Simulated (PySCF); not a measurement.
# GePH4Cl: results and run times by method

GePH4Cl (SMILES [PH2][GeH2][Cl]) has 7 atoms, and is taken here as neutral and with spin multiplicity 1. A TDDFT calculation at the PBE0/def2-SVPD level (121 basis functions) took 6.7 s in PySCF, on 1 thread of an Arm Neoverse V2. Every run below took under ten seconds.

Neighbour distances: Ge–Cl 2.12 Å, Ge–P 2.31 Å, Ge–H 1.52 Å, P–H 1.39 Å. TDDFT calculations with polarisability, computed with PySCF 2.14.0 (with in-house routines). Settings: def2-SVPD (121 functions); density fitting. Hardware for each run: 1 thread of an Arm Neoverse V2.

| Method | Lowest singlet excitation (eV) | HOMO–LUMO gap (eV) | Wall time | Notes |
| --- | --- | --- | --- | --- |
| KT2 | 5.88 | 5.24 | 7.1 s | 3 singlets and 2 triplets; Tamm–Dancoff |
| PBE0 | 6.31 | 7.19 | 6.7 s | 6 singlets and 2 triplets |

No cost ratio is given, since the runs differ in settings.

Times are wall-clock times, each measured once on a shared host, where other jobs can slow it. The results hold for the settings shown, and need not be converged.
